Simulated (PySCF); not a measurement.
# C5H5NO2: results and run times by method

C5H5NO2 (SMILES CN=CC#CC(=O)O) has 13 atoms, and is taken here as neutral and with spin multiplicity 1. An NMR calculation at the PBE0/pcSseg-1 level (161 basis functions) finished in 19 s in PySCF, on 1 thread of an Intel Xeon Platinum 8488C (Sapphire Rapids). Every run below took under a minute.

Neighbour distances include: C–O 1.20 to 1.34 Å, C–N 1.26 to 1.42 Å, C–C 1.21 to 1.44 Å, O–H 0.97 Å. NMR calculations with field gradients, computed with PySCF 2.14.0 (with in-house routines). Settings: density fitting. Each one ran with 1 thread of an Intel Xeon Platinum 8488C (Sapphire Rapids).

| Method | Basis | Mean C shielding (ppm) | Mean H shielding (ppm) | HOMO–LUMO gap (eV) | Wall time |
| --- | --- | --- | --- | --- | --- |
| HSE06 | 3-21G (82 functions) | 113.8 | 27.82 | 5.17 | 12 s |
| PBE0 | pcSseg-1 (161 functions) | 79.6 | 26.51 | 6.10 | 19 s |
| ωB97X | pcSseg-1 (161 functions) | 82.5 | 26.69 | 10.66 | 27 s |

No ratio to HSE06/3-21G is drawn for PBE0/pcSseg-1 or ωB97X/pcSseg-1, since the runs differ in settings.

Times are wall-clock times, each measured once on a host shared with other jobs, which makes it rough. The results hold for the settings shown, and need not be converged.
